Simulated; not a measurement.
# The cost of calculations on MgAl2Si2

The system is a crystal of composition MgAl2Si2. A relaxation of cell and atoms at the r²SCAN level (5 atoms, 8×8×4 k mesh) finished in 14 s, on 2 threads of an AMD EPYC 7R13 (Zen 3).

Starting cell: 5 atoms, space group P-3m1, edges of 4.083, 4.083 and 6.679 Å, angles of 90°, 90° and 120°, 19.29 Å³ per atom. Relaxations of cell and atoms, run with an electronic-structure code. Settings: no spin polarisation.
- PBE (plane waves to 420 eV with PAW; 12×12×6 mesh): 32 s on 1 thread of an Arm Neoverse V2; relaxed volume 19.28 Å³/atom, no gap
- r²SCAN (plane waves to 500 eV with PAW; 8×8×4 mesh): 14 s on 2 threads of an AMD EPYC 7R13 (Zen 3); relaxed volume 19.05 Å³/atom, no gap

No ratio is drawn from the two times, since the runs differ in hardware and settings.

The r²SCAN run was launched with `dft run input.yaml --threads 2 --pin off --max-ram 5632MiB --backend cpu --events-out ev --progress --plain --runs-dir out`.

Times are wall-clock times, each measured once on a shared host, where other jobs can slow it. The program was a development build of December 2026, and later builds may differ in speed. Results belong to these settings; their convergence is not shown here.
